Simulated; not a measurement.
C2H7AlS: results and run times by method

C2H7AlS has 11 atoms, and is taken here with a charge of −1 and with spin multiplicity 2. A run at the r²SCANh/aug-pcseg-2 level (353 basis functions) needed 66 s, on 2 threads of an Arm Neoverse V1. Every run below took under five minutes.

Neighbour distances include: Al–S 2.50 Å, C–S 1.86 Å, Al–C 1.95 to 1.96 Å, S–H 1.34 Å. Single points with forces, computed with an electronic-structure code. Settings: unrestricted; no search from other starts. Hardware for each run: 2 threads of an Arm Neoverse V1.

Method   Basis                        Energy (hartree)  Wall time
r²SCANh  aug-pcseg-2 (353 functions)  −720.98595        66 s
ωB97X    cc-pVTZ-DK (226 functions)   −722.57401        3.4 min

No cost ratio is given, since the runs differ in settings.

The r²SCANh/aug-pcseg-2 run was launched with:
    dft run in.yaml --threads 2 --pin off --events-out ev --progress --plain --max-ram 4352MiB

Each time is the wall time of a single run on a host shared with other jobs, which makes it rough. The program was a development build of December 2026, and later builds may differ in speed. Results belong to these settings; their convergence is not shown here.
